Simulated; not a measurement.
# Timings for C3H4O2: PBE, B2PLYP and more

C3H4O2 (SMILES C=C.O=C=O) has 9 atoms, and is taken here as neutral and with spin multiplicity 1. A geometry optimisation at the B2PLYP/def2-TZVPP level (211 basis functions) finished in 3.2 min, on 4 threads of an Arm Neoverse V2. Every run below took under five minutes.

Neighbour distances at the start: C–O 1.17 Å, C–C 1.34 Å, C–H 1.10 Å. No bond of normal length joins C2H4 and CO2, which come within 3.27 Å. Geometry optimisations, run with an electronic-structure code.
- PBE-D4 (def2-SVP, 90 functions): 3.7 s on 4 threads of an Intel Xeon 6975P-C (Granite Rapids); energy −266.67543 hartree, dipole 0.17 D
- r²SCAN-D4 (def2-TZVPP, 211 functions): 62 s on 4 threads of an Arm Neoverse N1; energy −267.14583 hartree, dipole 0.18 D
- HF (6-31G*, 83 functions): 2.8 s on 4 threads of an Intel Xeon 6975P-C (Granite Rapids); energy −265.66779 hartree, dipole 0.20 D
- B3LYP-D4 (def2-TZVPP, 211 functions): 74 s on 4 threads of an Arm Neoverse N1; energy −267.30282 hartree, dipole 0.18 D
- PBE0-D4 (def2-TZVPP, 211 functions): 2.7 min on 4 threads of an AMD EPYC (Zen 3); energy −266.98545 hartree, dipole 0.18 D
- B2PLYP (def2-TZVPP, 211 functions; 5 frozen orbitals): 3.2 min on 4 threads of an Arm Neoverse V2; energy −267.09342 hartree

No ratio to PBE-D4/def2-SVP is drawn for the higher levels, since the runs differ in hardware and settings.

The B2PLYP/def2-TZVPP run was launched with `dft run input.yaml --threads 4 --pin off --max-ram 10240MiB --backend cpu --events-out ev --progress --plain --runs-dir out`.

Each time is the wall time of a single run on a shared host, where other jobs can slow it. The times of the program are those of a development build of December 2026. Unless noted, its times include a search for a lower state from other starts. The results hold for the settings shown, and need not be converged.
